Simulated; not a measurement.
# The cost of calculations on C3H10GaNO

C3H10GaNO (SMILES C=CC[O][GaH2-][NH3+]) has 16 atoms, and is taken here as neutral and with spin multiplicity 1. A run at the CCSD(T)/def2-SVP level (152 basis functions) took 44 s, on 4 threads of an Arm Neoverse V2.

Neighbour distances include: Ga–O 1.85 Å, Ga–N 2.11 Å, C–O 1.40 Å, C–C 1.34 to 1.50 Å. Single points, run with an electronic-structure code. Hardware for each run: 4 threads of an Arm Neoverse V2.
- MP2 (def2-TZVPP, 343 functions; 14 frozen orbitals): 9.3 s; energy −2173.30145 hartree, correlation energy −1.20788 hartree
- CCSD(T) (def2-SVP, 152 functions; 14 frozen orbitals): 44 s; energy −2172.64500 hartree, correlation energy −1.08746 hartree

No cost ratio is given, since the runs differ in settings.

Another geometry was used too. Neighbour distances include: Ga–O 1.71 Å, Ga–N 2.20 Å, C–O 1.40 Å, C–C 1.32 to 1.50 Å. Single point, computed with an electronic-structure code. Settings: def2-SVP (152 functions); no search from other starts. r²SCAN-D4 took 2.1 s on 4 threads of an Arm Neoverse V2. Result: energy −2174.56883 hartree.

The CCSD(T)/def2-SVP run was launched with `dft run input.yaml --threads 4 --pin off --max-ram 7830MiB --events-out events.jsonl --progress --plain --runs-dir runs`.

Times are wall-clock times, each measured once on a host shared with other jobs, which makes it rough. The program was a development build of December 2026, and later builds may differ in speed. Unless noted, its times include a search for a lower state from other starts. Results belong to these settings; their convergence is not shown here.
